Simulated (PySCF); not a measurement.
# What LDA and PBE0 cost for C3H16BFGe2O3SSiTi

C3H16BFGe2O3SSiTi has 29 atoms, and is taken here as neutral and with spin multiplicity 1. An NMR calculation at the PBE0/pcSseg-1 level (391 basis functions) finished in 4.0 min in PySCF, on 1 thread of an AMD EPYC 9R45 (Zen 5). Every run below took under five minutes.

Neighbour distances include: Ge–Ge 2.39 Å, Ti–Ge 2.73 Å, Ge–S 2.22 Å, Ge–F 1.85 Å. NMR calculations with field gradients, computed with PySCF 2.14.0 (with in-house routines). Settings: density fitting. Each one ran with 1 thread of an AMD EPYC 9R45 (Zen 5).
- LDA (pcSseg-1, 391 functions; continuum solvent, acetonitrile): 1.7 min; mean C shielding 109.9 ppm, mean H shielding 26.73 ppm, HOMO–LUMO gap 2.78 eV
- BLYP (def2-SVP, 323 functions; continuum solvent, dimethylsulfoxide): 1.7 min; mean C shielding 124.0 ppm, mean H shielding 27.59 ppm, HOMO–LUMO gap 2.89 eV
- PBE0 (pcSseg-1, 391 functions; also fields on a grid): 4.0 min; mean C shielding 119.1 ppm, mean H shielding 27.54 ppm, HOMO–LUMO gap 4.59 eV

No ratio to LDA/pcSseg-1 is drawn for PBE0/pcSseg-1, since the runs differ in settings.

Each time is the wall time of a single run on a shared host, where other jobs can slow it. The results hold for the settings shown, and need not be converged.
